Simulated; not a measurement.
# How long does PBE0 take for Si4Se5?

Si4Se5 has 9 atoms, and is taken here as neutral and with spin multiplicity 1. A run at the PBE0-D4/def2-TZVP level (388 basis functions) took 52 s, on 4 threads of an Arm Neoverse V2, building on an earlier run.

Neighbour distances: Se–Se 2.40 Å, Si–Se 2.26 to 2.39 Å, Si–Si 2.40 Å. Single points, run with an electronic-structure code. Settings: def2-TZVP (388 functions); no search from other starts; started from an earlier run. Hardware for each run: 4 threads of an Arm Neoverse V2.

| Method | Energy (hartree) | HOMO–LUMO gap (eV) | Dipole (D) | Wall time | Notes |
| --- | --- | --- | --- | --- | --- |
| PBE-D4 | −13163.65182 | 1.37 | 0.15 | 16 s | also forces |
| r²SCAN-D4 | −13165.83088 | 1.55 | – | 27 s |  |
| PBE0-D4 | −13164.11203 | 2.91 | – | 52 s |  |

No ratio to PBE-D4 is drawn for r²SCAN-D4 or PBE0-D4, since the runs differ in settings.

The PBE0-D4 run was launched with `dft run in.yaml --threads 4 --pin off --events-out ev --progress --plain --max-ram 6963MiB`.

Each time is the wall time of a single run on a shared host, where other jobs can slow it. The times of the program are those of a development build of December 2026. Results belong to these settings; their convergence is not shown here.
